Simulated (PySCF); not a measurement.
The cost of calculations on RaH12O6

RaH12O6 has 19 atoms, and is taken here with a charge of +2 and with spin multiplicity 1. A run at the PBE0 level (184 basis functions) needed 12 s in PySCF, on 4 threads of an Arm Neoverse V1, building on an earlier run. Every run below took under a minute.

Neighbour distances: Ra–O 2.83 Å, O–H 0.98 Å. Single points with forces, run with PySCF 2.14.0. Settings: Ra CRENBL with ECP78, O def2-SVP, H def2-SVP (184 functions); density fitting; started from an earlier run. Each run used 4 threads of an Arm Neoverse V1.

Method  Energy (hartree)  HOMO–LUMO gap (eV)  Wall time
TPSS    −482.01696        6.92                19 s
HF      −479.30392        16.65               5.7 s
PBE0    −481.51019        9.28                12 s
TPSSh   −481.97014        7.97                21 s

No ratio to TPSS is drawn for PBE0 or TPSSh, because of a start from an earlier run.

The PBE0 run was launched with:
    OMP_NUM_THREADS=4 python run.py

Times are wall-clock times, each measured once on a shared host, where other jobs can slow it. The results hold for the settings shown, and need not be converged.
